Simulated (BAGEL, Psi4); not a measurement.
# SiHSF2 at 2 levels of theory: results, times and hardware

SiHSF2 (SMILES F[SiH](F)[S]) has 5 atoms, and is taken here as neutral and with spin multiplicity 4, which need not be its ground state. A run at the O3LYP-D3(BJ)/cc-pVTZ-F12 level (248 basis functions) took 59 s in Psi4, on 1 thread of an AMD EPYC 7R43 (Zen 3). Every run below took under five minutes.

Neighbour distances: Si–S 2.10 Å, Si–F 1.58 Å, Si–H 1.47 Å. Single point, run with Psi4 1.11. Settings: cc-pVTZ-F12 (248 functions); unrestricted; density fitting. O3LYP-D3(BJ) took 59 s on 1 thread of an AMD EPYC 7R43 (Zen 3). Result: energy −887.91697 hartree, dipole 1.69 D.

The geometry is the same as above. Single point, computed with BAGEL 1.2.2. Settings: aug-cc-pVDZ (109 functions); unrestricted; density fitting with qzvpp-jkfit. HF took 5.4 s on 1 thread of an Arm Neoverse V2. Result: energy −885.84390 hartree, dipole 3.42 D.

The O3LYP-D3(BJ)/cc-pVTZ-F12 run was launched with `psi4 f2hssi.dat f2hssi.out -n 1`.

Times are wall-clock times, each measured once on a host shared with other jobs, which makes it rough. The results hold for the settings shown, and need not be converged.
